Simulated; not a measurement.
# C2H4Si2: results and run times by method

C2H4Si2 has 8 atoms, and is taken here as neutral and with spin multiplicity 1. A run at the CCSD(T)/def2-TZVPP level (202 basis functions) needed 24 s, on 2 threads of an Arm Neoverse V2. Every run below took under a minute.

Neighbour distances: Si–C 1.68 to 2.21 Å, C–C 1.70 Å, Si–H 1.48 Å, C–H 1.09 Å. Single points, computed with an electronic-structure code. Settings: def2-TZVPP (202 functions). Each run used 2 threads of an Arm Neoverse V2.

| Method | Energy (hartree) | Correlation energy (hartree) | HOMO–LUMO gap (eV) | Wall time | Notes |
| --- | --- | --- | --- | --- | --- |
| PBE-D4 | −657.13564 | – | – | 2.8 s |  |
| r²SCAN-D4 | −657.42853 | – | – | 6.0 s |  |
| B3LYP-D4 | −657.58207 | – | – | 3.6 s |  |
| PBE0-D4 | −657.19384 | – | 5.07 | 4.0 s |  |
| ωB97M-V | −657.45582 | – | – | 12 s |  |
| CCSD(T) | −656.45963 | −0.61569 | – | 24 s | 12 frozen orbitals |

On like hardware and at like settings, r²SCAN-D4 took about 2.2 times as long as PBE-D4, ωB97M-V about 4.2 times and CCSD(T) about 8.5 times.

The CCSD(T) run was launched with `dft run in.yaml --threads 2 --pin off --events-out ev --progress --plain --max-ram 4352MiB`.

Times are wall-clock times, each measured once on a host shared with other jobs, which makes it rough. The times of the program are those of a development build of December 2026. Unless noted, its times include a search for a lower state from other starts. Results belong to these settings; their convergence is not shown here.
